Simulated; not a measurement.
C2H8Si2 at 11 levels of theory: results, times and hardware

C2H8Si2 (SMILES C1C[SiH2][SiH2]1) has 12 atoms, and is taken here as neutral and with spin multiplicity 1. A run at the CCSD(T)/def2-TZVPP level (258 basis functions) took 85 s, on 4 threads of an AMD EPYC 7R13 (Zen 3). Every run below took under five minutes.

Neighbour distances include: Si–Si 2.33 Å, Si–C 1.91 Å, C–C 1.55 Å, Si–H 1.49 Å. Single points, computed with an electronic-structure code. Each run used 4 threads of an AMD EPYC 7R13 (Zen 3).

Method     Basis                       Energy (hartree)  Correlation energy (hartree)  HOMO–LUMO gap (eV)  Dipole (D)  Wall time  Notes
LDA        def2-TZVPP (258 functions)  −656.93268        –                             5.50                –           1.4 s
revPBE-D4  def2-TZVPP (258 functions)  −659.91891        –                             5.67                –           2.1 s
B97M-V     def2-TZVPP (258 functions)  −659.89143        –                             6.06                –           8.0 s
r²SCAN-D4  def2-TZVPP (258 functions)  −659.93138        –                             6.22                0.75        4.7 s      also forces
HSE06-D4   def2-TZVPP (258 functions)  −659.68021        –                             6.75                –           3.6 s
PBE0-D4    def2-TZVPP (258 functions)  −659.69954        –                             7.51                –           3.0 s
ωB97X-V    def2-TZVPP (258 functions)  −659.92317        –                             11.69               –           7.5 s
PBE-QIDH   def2-TZVPP (258 functions)  −659.50887        –                             –                   –           6.0 s      12 frozen orbitals
MP2        def2-QZVPP (494 functions)  −658.93689        −0.63514                      –                   –           22 s       12 frozen orbitals
RPA@PBE    def2-TZVPP (258 functions)  −659.30444        −1.07596                      –                   –           5.5 s      12 frozen orbitals
CCSD(T)    def2-TZVPP (258 functions)  −658.95976        −0.67927                      –                   –           85 s       12 frozen orbitals

On like hardware and at like settings, PBE-QIDH/def2-TZVPP took about 4.3 times as long as LDA/def2-TZVPP, RPA@PBE/def2-TZVPP about 3.9 times and CCSD(T)/def2-TZVPP about 60 times. No ratio to LDA/def2-TZVPP is drawn for r²SCAN-D4/def2-TZVPP or MP2/def2-QZVPP, since the runs differ in settings.

The CCSD(T)/def2-TZVPP run was launched with:
    dft run in.yaml --threads 4 --pin off --events-out ev --progress --plain --max-ram 10444MiB

Each time is the wall time of a single run on a host shared with other jobs, which makes it rough. The times of the program are those of a development build of December 2026. Unless noted, its times include a search for a lower state from other starts. Results belong to these settings; their convergence is not shown here.
